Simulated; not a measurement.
Timings for CH4CdOS: CAM-B3LYP and PBE0

CH4CdOS has 8 atoms, and is taken here with a charge of −1 and with spin multiplicity 2. A run at the PBE0/def2-TZVPD level (199 basis functions) finished in 7.2 s, on 2 threads of an Arm Neoverse V1. Every run below took under ten seconds.

Neighbour distances include: Cd–S 2.32 Å, Cd–O 1.97 Å, C–S 1.82 Å, O–H 0.96 Å. Single point with forces, computed with an electronic-structure code. Settings: def2-TZVP (163 functions); unrestricted; core potential. CAM-B3LYP-D3(BJ) took 7.0 s on 4 threads of an Arm Neoverse V2. Result: energy −681.70614 hartree.

Another geometry was used too. Neighbour distances include: Cd–S 2.33 Å, Cd–O 1.97 Å, C–S 1.83 Å, O–H 0.96 Å. Single point, run with an electronic-structure code. Settings: def2-TZVPD (199 functions); unrestricted; no search from other starts; core potential. PBE0 took 7.2 s on 2 threads of an Arm Neoverse V1. Result: energy −681.50719 hartree.

The PBE0/def2-TZVPD run was launched with:
    dft run input.yaml --threads 2 --pin off --max-ram 5220MiB --events-out events.jsonl --progress --plain --runs-dir runs

Each time is the wall time of a single run on a host shared with other jobs, which makes it rough. The program was a development build of December 2026, and later builds may differ in speed. Unless noted, its times include a search for a lower state from other starts. The results hold for the settings shown, and need not be converged.
